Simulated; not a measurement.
What PBE and CCSD(T) cost for Rh3

Rh3 has 3 atoms, and is taken here as neutral and with spin multiplicity 6, which need not be its ground state. A run at the CCSD(T)/def2-TZVP level (120 basis functions) needed 2.1 min, on 4 threads of an Arm Neoverse V1, building on an earlier run. Every run below took under five minutes.

Neighbour distances: Rh–Rh 2.33 to 2.46 Å. Single points, computed with an electronic-structure code. Settings: unrestricted. Each run used 4 threads of an Arm Neoverse V1.

Method      Basis                      Energy (hartree)  Correlation energy (hartree)  Wall time  Notes
PBE-D4      def2-TZVP (120 functions)  −331.74574        –                             11 s       no search from other starts; core potential; started from an earlier run
revPBE-D4   def2-TZVP (120 functions)  −331.86454        –                             12 s       no search from other starts; core potential; started from an earlier run
B97M-V      def2-TZVP (120 functions)  −331.61249        –                             83 s       no search from other starts; core potential; started from an earlier run
r²SCAN-D4   def2-TZVP (120 functions)  −331.76751        –                             24 s       no search from other starts; core potential; started from an earlier run
HF          STO-3G (81 functions)      −13919.28373      –                             13 s       no search from other starts
B3LYP-D4    def2-TZVP (120 functions)  −331.75141        –                             14 s       no search from other starts; core potential; started from an earlier run
PBE0-D4     def2-TZVP (120 functions)  −331.58585        –                             86 s       core potential; started from an earlier run
r²SCAN0-D4  def2-TZVP (120 functions)  −331.58622        –                             2.0 min    no search from other starts; core potential; started from an earlier run
RPA@PBE     def2-TZVP (120 functions)  −330.96981        −2.05339                      9.5 s      no frozen orbitals; no search from other starts; core potential; started from an earlier run
CCSD(T)     def2-TZVP (120 functions)  −330.49927        −1.33747                      2.1 min    no frozen orbitals; no search from other starts; core potential; started from an earlier run

No ratio to PBE-D4/def2-TZVP is drawn for the higher levels, because of different settings or a start from an earlier run. ⟨S²⟩ of the unrestricted determinant reaches 12.20, against 8.75 for a pure spin state. The T1 diagnostic reaches 0.097, so coupled cluster is less dependable here than usual.

The CCSD(T)/def2-TZVP run was launched with:
    dft run in.yaml --threads 4 --pin off --events-out ev --progress --plain --max-ram 3916MiB

Times are wall-clock times, each measured once on a shared host, where other jobs can slow it. The program was a development build of December 2026, and later builds may differ in speed. Unless noted, its times include a search for a lower state from other starts. Results belong to these settings; their convergence is not shown here.
